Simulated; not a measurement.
ScSi23O47 at 5 levels of theory: results, times and hardware

The system is a supercell of composition ScSi23O47 with a charge of +1 per cell. A run at the HSE06 level (71 atoms, 1×1×1 shifted k mesh) finished in 28 s, on one NVIDIA H100 GPU and 2 threads of an AMD EPYC 7R13 (Zen 3).

Cell: 71 atoms, edges of 9.902, 9.902 and 10.886 Å, angles of 90°, 90° and 120°, 13.02 Å³ per atom. Single points with forces, populations and analysis of states, computed with an electronic-structure code. Settings: a 1×1×1 shifted k mesh; no spin polarisation; symmetry off.

Method  Basis        Gap (eV)  Largest force (eV/Å)  Wall time  Hardware
LDA     PAW, 420 eV  5.28      0.478                 3.1 s      1 × NVIDIA H100 + 4 threads, AMD EPYC 7R13 (Zen 3)
PBE     PAW, 420 eV  5.43      0.217                 3.7 s      1 × NVIDIA H100 + 4 threads, AMD EPYC 7R13 (Zen 3)
r²SCAN  PAW, 500 eV  6.05      0.474                 6.3 s      1 × NVIDIA H100 + 4 threads, AMD EPYC 7R13 (Zen 3)
HSE06   PAW, 420 eV  7.27      0.581                 28 s       1 × NVIDIA H100 + 2 threads, AMD EPYC 7R13 (Zen 3)
PBE0    PAW, 420 eV  8.05      0.594                 21 s       1 × NVIDIA H100 + 4 threads, AMD EPYC 7R13 (Zen 3)

No ratio to PBE is drawn for r²SCAN, HSE06 or PBE0, because of different hardware or settings or a GPU on a shared host. The gap is 1.84 eV wider with HSE06 than with PBE.

The HSE06 run was launched with:
    dft run in.yaml --threads 2 --pin off --max-ram 19000MiB --runs-dir r --events-out ev --progress --plain --backend cuda --devices 0, --max-vram 18GiB

Times are wall-clock times, each measured once on a host shared with other jobs, which makes it rough. Other jobs may have used the GPU too. The times of the program are those of a development build of December 2026. Gaps lie between the cell's highest filled and lowest empty level on the k mesh. The 1×1×1 mesh is coarse, and a denser one would cost more. Results belong to these settings; their convergence is not shown here.
